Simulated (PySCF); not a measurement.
Timings for CH8N2OSi2: ωB97X-D and PBE0

CH8N2OSi2 (SMILES NC(=O)[SiH2]N[SiH3]) has 14 atoms, and is taken here as neutral and with spin multiplicity 1. An NMR calculation at the PBE0/pcSseg-1 level (156 basis functions) took 19 s in PySCF, on 1 thread of an Arm Neoverse V2. Every run below took under five minutes.

Neighbour distances include: Si–N 1.72 to 1.74 Å, Si–C 1.94 Å, C–O 1.22 Å, C–N 1.35 Å. NMR calculations, run with PySCF 2.14.0 (with in-house routines). Settings: density fitting. Each run used 1 thread of an Arm Neoverse V2.

Method   Basis                     Mean C shielding (ppm)  Mean H shielding (ppm)  HOMO–LUMO gap (eV)  Wall time  Notes
PBE0     pcSseg-1 (156 functions)  1.1                     26.66                   7.28                19 s       continuum solvent, dichloromethane
ωB97X-D  pcSseg-2 (342 functions)  −7.2                    26.84                   10.69               1.8 min

No ratio is drawn from the two times, since the runs differ in settings.

Times are wall-clock times, each measured once on a host shared with other jobs, which makes it rough. The results hold for the settings shown, and need not be converged.
